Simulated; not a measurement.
# What HF and PBE0 cost for GaH4OF

GaH4OF has 7 atoms, and is taken here as neutral and with spin multiplicity 1. A geometry optimisation at the PBE0/def2-SVP level (80 basis functions) finished in 26 s, on 1 thread of an Arm Neoverse V2. Every run below took under a minute.

Neighbour distances at the start include: Ga–F 1.73 Å, Ga–O 1.77 Å, Ga–H 1.55 Å, O–H 0.96 Å. No bond of normal length joins GaH2OF and H2, which come within 2.13 Å. Geometry optimisation, run with an electronic-structure code. Settings: def2-SVP (80 functions). PBE0 took 26 s on 1 thread of an Arm Neoverse V2. Result: energy −2101.53549 hartree, dipole 3.30 D.

Neighbour distances at the start include: Ga–F 1.72 Å, Ga–O 1.76 Å, Ga–H 1.55 Å, O–H 0.94 Å. No bond of normal length joins GaH2OF and H2, which come within 2.13 Å. Geometry optimisation, computed with an electronic-structure code. Settings: def2-SVP (80 functions). HF took 26 s on 1 thread of an Arm Neoverse N1. Result: energy −2099.52034 hartree, dipole 3.54 D.

The PBE0 run was launched with `dft run input.yaml --threads 1 --pin off --max-ram 2048MiB --backend cpu --events-out ev --progress --plain --runs-dir out`.

Times are wall-clock times, each measured once on a host shared with other jobs, which makes it rough. The times of the program are those of a development build of December 2026. Unless noted, its times include a search for a lower state from other starts. The results hold for the settings shown, and need not be converged.
